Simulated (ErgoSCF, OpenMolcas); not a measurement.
# C2H6O2 at 2 levels of theory: results, times and hardware

C2H6O2 has 10 atoms, and is taken here with a charge of −1 and with spin multiplicity 2. A run at the B3LYP5/pcseg-2 level (204 basis functions) finished in 2.0 min in OpenMolcas, on 1 thread of an Intel Xeon Platinum 8488C (Sapphire Rapids). Every run below took under five minutes.

Neighbour distances: C–O 1.41 Å, C–C 1.51 Å, O–H 0.96 Å, C–H 1.09 to 1.10 Å. Single point with forces, run with OpenMolcas 26.06. Settings: pcseg-2 (204 functions); unrestricted; RICD fitting. B3LYP5 took 2.0 min on 1 thread of an Intel Xeon Platinum 8488C (Sapphire Rapids). Result: energy −230.17200 hartree.

The highest filled level lies above zero in at least one run, where the extra charge is then held only by the finite basis.

The geometry is the same as above. Single point, computed with ErgoSCF 3.8. Settings: STO-6G (26 functions); unrestricted. BLYP took 14 s on 1 thread of an Intel Xeon 6975P-C (Granite Rapids). Result: energy −228.86223 hartree.

The B3LYP5/pcseg-2 run was launched with `pymolcas job.inp > job.log`.

Each time is the wall time of a single run on a shared host, where other jobs can slow it. The results hold for the settings shown, and need not be converged.
